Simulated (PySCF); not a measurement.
# Timings for C3H5GeN: KT2 and PBE0

C3H5GeN (SMILES [H]N=[CH][GeH2][C]#C) has 10 atoms, and is taken here as neutral and with spin multiplicity 1. An NMR calculation at the PBE0/pcSseg-1 level (134 basis functions) finished in 9.5 s in PySCF, on 1 thread of an Arm Neoverse V1. Every run below took under ten seconds.

Neighbour distances include: Ge–C 1.90 to 1.99 Å, C–N 1.25 Å, C–C 1.20 Å, Ge–H 1.50 Å. NMR calculations, computed with PySCF 2.14.0 (with in-house routines). Settings: density fitting. Each run used 1 thread of an Arm Neoverse V1.
- KT2 (3-21G, 68 functions): 5.8 s; mean C shielding 111.7 ppm, mean H shielding 25.89 ppm, HOMO–LUMO gap 4.00 eV
- PBE0 (pcSseg-1, 134 functions): 9.5 s; mean C shielding 64.2 ppm, mean H shielding 24.95 ppm, HOMO–LUMO gap 6.36 eV

No ratio is drawn from the two times, since the runs differ in settings.

Times are wall-clock times, each measured once on a shared host, where other jobs can slow it. The results hold for the settings shown, and need not be converged.
